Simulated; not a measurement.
# CsH3O2: results and run times by method

The system is a crystal of composition CsH3O2. A run at the r²SCAN level (12 atoms, 4×4×6 k mesh) took 79 s, on 1 thread of an Intel Xeon at 2.5 GHz (Skylake/Cascade Lake). Every run below took under five minutes.

Cell: 12 atoms, space group C2/m, edges of 7.177, 7.177 and 4.933 Å, angles of 112.3°, 112.3° and 104.7°, 16.06 Å³ per atom. Single points, computed with an electronic-structure code. Settings: a 4×4×6 k mesh; no spin polarisation. Hardware for each run: 1 thread of an Intel Xeon at 2.5 GHz (Skylake/Cascade Lake).

| Method | Basis | Gap (eV) | Pressure (GPa) | Largest force (eV/Å) | Wall time | Notes |
| --- | --- | --- | --- | --- | --- | --- |
| PBE | PAW, 420 eV | 3.74 | – | – | 1.7 min | started from an earlier run; also bands on a path |
| r²SCAN | PAW, 500 eV | 4.26 | −1.6 | 0.531 | 79 s | also forces and stress |

No cost ratio is given, since the runs differ in settings. The forces show that the atoms are well away from equilibrium.

The r²SCAN run was launched with `dft run input.yaml --threads 1 --pin off --max-ram 2560MiB --backend cpu --events-out ev --progress --plain --runs-dir out`.

Times are wall-clock times, each measured once on a shared host, where other jobs can slow it. The times of the program are those of a development build of December 2026. Gaps are read on the k mesh, which can miss the band edges. Results belong to these settings; their convergence is not shown here.
